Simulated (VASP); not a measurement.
# How long does HSE06 take for Al31N33?

The system is a supercell of composition Al31N33 with a charge of −2 per cell. A run at the HSE06 level (64 atoms, 1×1×1 shifted k mesh) needed 16 min in VASP, with 1 MPI rank on an Intel Xeon 6975P-C (Granite Rapids).

Cell: 64 atoms, edges of 8.755 Å, angles of 90°, 10.49 Å³ per atom. Single points with forces, stress and fields on a grid, computed with VASP 6.6.1. Settings: plane waves to 520 eV with PAW (Al, N); a 1×1×1 shifted k mesh; no spin polarisation; symmetry off. Hardware for each run: 1 MPI rank on an Intel Xeon 6975P-C (Granite Rapids).

| Method | Largest force (eV/Å) | Wall time | Notes |
| --- | --- | --- | --- |
| PBEsol | 0.118 | 3.8 min |  |
| HSE06 | 0.255 | 16 min | PRECFOCK = Fast |

On like hardware and at like settings, HSE06 took about 4.2 times as long as PBEsol. The time of HSE06 includes a first step with PBE, which took 3.2 min.

Each step of the HSE06 run was launched with `mpirun -np 1 vasp_std > vasp.out`.

Each time is the wall time of a single run on a host shared with other jobs, which makes it rough. The 1×1×1 mesh is coarse, and a denser one would cost more. Results belong to these settings; their convergence is not shown here.
